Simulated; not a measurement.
# Timings for CLiSSn: r²SCAN and PBE0

CLiSSn (SMILES [Li][C]1=[Sn]=[S+]1) has 4 atoms, and is taken here with a charge of +1 and with spin multiplicity 3, which need not be its ground state. A run at the PBE0/def2-TZVPD level (156 basis functions) took 7.8 s, on 2 threads of an Arm Neoverse V2.

Neighbour distances: Sn–S 2.49 Å, Sn–C 2.28 Å, C–S 1.65 Å, Li–C 2.01 Å. Single point, computed with an electronic-structure code. Settings: def2-TZVPD (156 functions); unrestricted; core potential. PBE0 took 7.8 s on 2 threads of an Arm Neoverse V2. Result: energy −657.66902 hartree.

Another geometry was used too. Neighbour distances: Sn–S 2.44 Å, Sn–C 2.23 Å, C–S 1.68 Å, Li–C 2.03 Å. Single point, run with an electronic-structure code. Settings: def2-SVP (67 functions); unrestricted; no search from other starts; core potential. r²SCAN-D4 took 2.5 s on 2 threads of an Arm Neoverse V2. Result: energy −657.69497 hartree.

The PBE0/def2-TZVPD run was launched with `dft run input.yaml --threads 2 --pin off --max-ram 4350MiB --events-out events.jsonl --progress --plain --runs-dir runs`.

Times are wall-clock times, each measured once on a shared host, where other jobs can slow it. The times of the program are those of a development build of December 2026. Unless noted, its times include a search for a lower state from other starts. Results belong to these settings; their convergence is not shown here.
